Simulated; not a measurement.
# RhNi3 at 2 levels of theory: results, times and hardware

The system is a crystal of composition RhNi3. A run at the r²SCAN level (4 atoms, 12×12×12 k mesh) took 48 s, on 4 threads of an Intel Xeon at 2.7 GHz. Every run below took under a minute.

Cell: 4 atoms, space group Pm-3m, edges of 3.619 Å, angles of 90°, 11.85 Å³ per atom. Single points with forces, stress, bands on a path, DOS, Bader charges and populations, computed with an electronic-structure code. Settings: a 12×12×12 k mesh; spin-polarised. Each one ran with 4 threads of an Intel Xeon at 2.7 GHz.
- PBE (plane waves to 420 eV with PAW; started from an earlier run; also fields on a grid): 29 s; no gap, pressure 0.0 GPa, net moment 2.80 μB
- r²SCAN (plane waves to 500 eV with PAW): 48 s; no gap, pressure −5.5 GPa, net moment 3.54 μB

No ratio is drawn from the two times, since the runs differ in settings.

The r²SCAN run was launched with `dft run input.yaml --threads 4 --pin off --max-ram 8192MiB --backend cpu --events-out ev --progress --plain --runs-dir out`.

Each time is the wall time of a single run on a shared host, where other jobs can slow it. The times of the program are those of a development build of December 2026. With spin, its times can include a search for a lower state. Some runs may not have reached the lowest state. The results hold for the settings shown, and need not be converged.
